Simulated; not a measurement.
# C4H3F5: results and run times by method

C4H3F5 (SMILES CC(F)=C(F)C(F)(F)F) has 12 atoms, and is taken here as neutral and with spin multiplicity 1. A run at the CCSD(T)/def2-TZVPP level (321 basis functions) needed 18 s, on one NVIDIA H100 GPU and 2 threads of an AMD EPYC 7R13 (Zen 3). Every run below took under a minute.

Neighbour distances: C–F 1.33 to 1.34 Å, C–C 1.33 to 1.50 Å, C–H 1.09 Å. Single points, computed with an electronic-structure code. Each run used one NVIDIA H100 GPU and 2 threads of an AMD EPYC 7R13 (Zen 3).

| Method | Basis | Energy (hartree) | Correlation energy (hartree) | HOMO–LUMO gap (eV) | Dipole (D) | Wall time | Notes |
| --- | --- | --- | --- | --- | --- | --- | --- |
| LDA | def2-TZVPP (321 functions) | −649.15375 | – | 5.06 | – | 4.8 s |  |
| BLYP-D4 | def2-TZVPP (321 functions) | −653.62640 | – | 5.12 | – | 2.8 s |  |
| B97M-V | def2-TZVPP (321 functions) | −653.53209 | – | 5.74 | – | 6.5 s |  |
| r²SCAN-D4 | def2-TZVPP (321 functions) | −653.41901 | – | 5.58 | 2.88 | 8.0 s | also forces |
| HSE06-D4 | def2-TZVPP (321 functions) | −653.02975 | – | 6.68 | – | 5.5 s |  |
| PBE0-D4 | def2-TZVPP (321 functions) | −653.05817 | – | 7.47 | – | 5.5 s |  |
| r²SCAN0-D4 | def2-TZVPP (321 functions) | −653.33178 | – | 7.76 | – | 6.5 s |  |
| PBE-QIDH | def2-TZVPP (321 functions) | −652.96267 | – | – | – | 10 s | 9 frozen orbitals |
| MP2 | def2-QZVPP (603 functions) | −652.72394 | −2.03054 | – | – | 8.0 s | 9 frozen orbitals |
| RPA@PBE | def2-TZVPP (321 functions) | −653.39241 | −2.83902 | – | – | 10 s | 9 frozen orbitals |
| CCSD(T) | def2-TZVPP (321 functions) | −652.62291 | −1.95736 | – | – | 18 s | 9 frozen orbitals |

No ratio to LDA/def2-TZVPP is drawn for the higher levels, because of different settings or a GPU on a shared host.

The CCSD(T)/def2-TZVPP run was launched with `dft run in.yaml --threads 2 --pin off --events-out ev --progress --plain --max-ram 32768MiB --backend cuda --devices 0, --max-vram 18GiB`.

Times are wall-clock times, each measured once on a shared host, where other jobs can slow it. Other jobs may have used the GPU too. The program was a development build of December 2026, and later builds may differ in speed. Unless noted, its times include a search for a lower state from other starts. Results belong to these settings; their convergence is not shown here.
